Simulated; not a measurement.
# Sr3Te3: results and run times by method

Sr3Te3 has 6 atoms, and is taken here as neutral and with spin multiplicity 1. A run at the PBE0-D4/def2-TZVPD level (276 basis functions) took 11 s, on 4 threads of an Arm Neoverse V2. Every run below took under a minute.

Neighbour distances: Sr–Te 3.10 to 3.27 Å, Sr–Sr 3.48 to 4.29 Å. Single points, run with an electronic-structure code. Settings: def2-TZVPD (276 functions); no search from other starts; core potential. Each run used 4 threads of an Arm Neoverse V2.

| Method | Energy (hartree) | HOMO–LUMO gap (eV) | Wall time | Notes |
| --- | --- | --- | --- | --- |
| PBE-D4 | −896.55068 | 0.57 | 6.5 s | started from an earlier run |
| r²SCAN-D4 | −896.92938 | 0.93 | 13 s | started from an earlier run |
| PBE0-D4 | −896.59177 | 1.71 | 11 s |  |

No ratio to PBE-D4 is drawn for r²SCAN-D4 or PBE0-D4, because of different settings or a start from an earlier run.

The PBE0-D4 run was launched with `dft run in.yaml --threads 4 --pin off --events-out ev --progress --plain --max-ram 4787MiB`.

Each time is the wall time of a single run on a host shared with other jobs, which makes it rough. The program was a development build of December 2026, and later builds may differ in speed. The results hold for the settings shown, and need not be converged.
